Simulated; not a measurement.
# The cost of calculations on ZrPH3ClF3

ZrPH3ClF3 has 9 atoms, and is taken here as neutral and with spin multiplicity 1. A geometry optimisation at the B3LYP-D4/def2-SVP level (124 basis functions) finished in 18 s, on 4 threads of an Intel Xeon 6975P-C (Granite Rapids). Every run below took under a minute.

Neighbour distances at the start: Zr–Cl 2.36 Å, Zr–F 1.89 to 1.95 Å, P–H 1.43 Å. No bond of normal length joins ZrClF3 and PH3, which come within 2.13 Å. Geometry optimisation, computed with an electronic-structure code. Settings: def2-SVP (124 functions); core potential. B3LYP-D4 took 18 s on 4 threads of an Intel Xeon 6975P-C (Granite Rapids). Result: energy −1149.84114 hartree, dipole 0.12 D.

Neighbour distances at the start: Zr–Cl 2.48 Å, Zr–F 1.89 Å, P–H 1.41 to 1.42 Å. No bond of normal length joins ZrClF3 and PH3, which come within 2.58 Å. Geometry optimisation, run with an electronic-structure code. Settings: def2-SVP (124 functions); core potential. HF took 41 s on 2 threads of an Arm Neoverse V2. Result: energy −1146.66180 hartree, dipole 0.61 D.

The B3LYP-D4 run was launched with `dft run input.yaml --threads 4 --pin off --max-ram 5120MiB --backend cpu --events-out ev --progress --plain --runs-dir out`.

Each time is the wall time of a single run on a host shared with other jobs, which makes it rough. The program was a development build of December 2026, and later builds may differ in speed. Unless noted, its times include a search for a lower state from other starts. Results belong to these settings; their convergence is not shown here.
